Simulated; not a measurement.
# SnNH2Cl2: results and run times by method

SnNH2Cl2 (SMILES [NH2][Sn]([Cl])[Cl]) has 6 atoms, and is taken here as neutral and with spin multiplicity 4, which need not be its ground state. A run at the r²SCAN50-D4/def2-TZVP level (167 basis functions) needed 33 s, on 4 threads of an Arm Neoverse V1.

Neighbour distances: Sn–Cl 2.35 Å, Sn–N 2.04 Å, N–H 1.01 Å. Single points, run with an electronic-structure code. Settings: unrestricted. Each run used 4 threads of an Arm Neoverse V1.
- revPBE-D3(BJ)-ATM (def2-SVP, 86 functions; core potential; also forces): 27 s; energy −1190.04691 hartree, dipole 3.96 D
- PBE0-D4 (STO-3G, 52 functions): 9.0 s; energy −6930.17362 hartree
- r²SCAN50-D4 (def2-TZVP, 167 functions; core potential; also forces): 33 s; energy −1190.48557 hartree, dipole 3.98 D

No ratio to revPBE-D3(BJ)-ATM/def2-SVP is drawn for PBE0-D4/STO-3G or r²SCAN50-D4/def2-TZVP, since the runs differ in settings.

The r²SCAN50-D4/def2-TZVP run was launched with `dft run in.yaml --threads 4 --pin off --events-out ev --progress --plain --max-ram 10444MiB`.

Times are wall-clock times, each measured once on a shared host, where other jobs can slow it. The program was a development build of December 2026, and later builds may differ in speed. Unless noted, its times include a search for a lower state from other starts. Results belong to these settings; their convergence is not shown here.
